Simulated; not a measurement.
Timings for C6H19N3OTi: PBE, PBE0 and more

C6H19N3OTi has 30 atoms, and is taken here with a charge of +1 and with spin multiplicity 2. A run at the PBE0/def2-TZVP level (469 basis functions) needed 16 s, on one NVIDIA H100 GPU and 2 threads of an AMD EPYC 7R13 (Zen 3).

Neighbour distances include: Ti–O 1.83 Å, Ti–N 1.90 to 1.91 Å, Ti–C 2.83 to 2.90 Å, C–N 1.44 to 1.45 Å. Single points, run with an electronic-structure code. Settings: def2-TZVP (469 functions); unrestricted; density fitting. Each one ran with one NVIDIA H100 GPU and 2 threads of an AMD EPYC 7R13 (Zen 3).

Method     Energy (hartree)  Wall time  Notes
PBE-D4     −1328.27748       6.5 s      no search from other starts; started from an earlier run
revPBE-D4  −1328.91408       7.0 s      no search from other starts; started from an earlier run
PBE0       −1332.19159       16 s       scalar-relativistic; also forces

No ratio to PBE-D4 is drawn for PBE0, since the runs differ in settings.

The PBE0 run was launched with:
    dft run in.yaml --threads 2 --pin off --events-out ev --progress --plain --max-ram 22528MiB --backend cuda --devices 0, --max-vram 18GiB

Times are wall-clock times, each measured once on a host shared with other jobs, which makes it rough. Other jobs may have used the GPU too. The times of the program are those of a development build of December 2026. Unless noted, its times include a search for a lower state from other starts. The results hold for the settings shown, and need not be converged.
